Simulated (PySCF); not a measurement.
# Timings for C2H22O5Si8: ωB97X-D and PBE0

C2H22O5Si8 (SMILES CO[SiH]([SiH3])O[SiH]([SiH3])O[SiH]([SiH3])O[SiH]([SiH3])OC) has 37 atoms, and is taken here as neutral and with spin multiplicity 1. A run at the PBE0/6-31G* level (286 basis functions) needed 60 s in PySCF, on 1 thread of an Intel Xeon 6975P-C (Granite Rapids).

Neighbour distances include: Si–Si 2.28 to 2.29 Å, Si–O 1.62 to 1.63 Å, C–O 1.40 Å, Si–H 1.47 Å. NMR calculation, run with PySCF 2.14.0 (with in-house routines). Settings: 6-31G* (286 functions); density fitting. ωB97X-D took 2.9 min on 1 thread of an Intel Xeon 6975P-C (Granite Rapids). Result: mean C shielding 144.7 ppm, mean H shielding 28.38 ppm, HOMO–LUMO gap 11.05 eV.

The geometry is the same as above. Single point, run with PySCF 2.14.0 (with in-house routines). Settings: 6-31G* (286 functions); density fitting. PBE0 took 60 s on 1 thread of an Intel Xeon 6975P-C (Granite Rapids). Result: energy −2780.13891 hartree, HOMO–LUMO gap 7.49 eV, dipole 1.82 D.

Times are wall-clock times, each measured once on a shared host, where other jobs can slow it. Results belong to these settings; their convergence is not shown here.
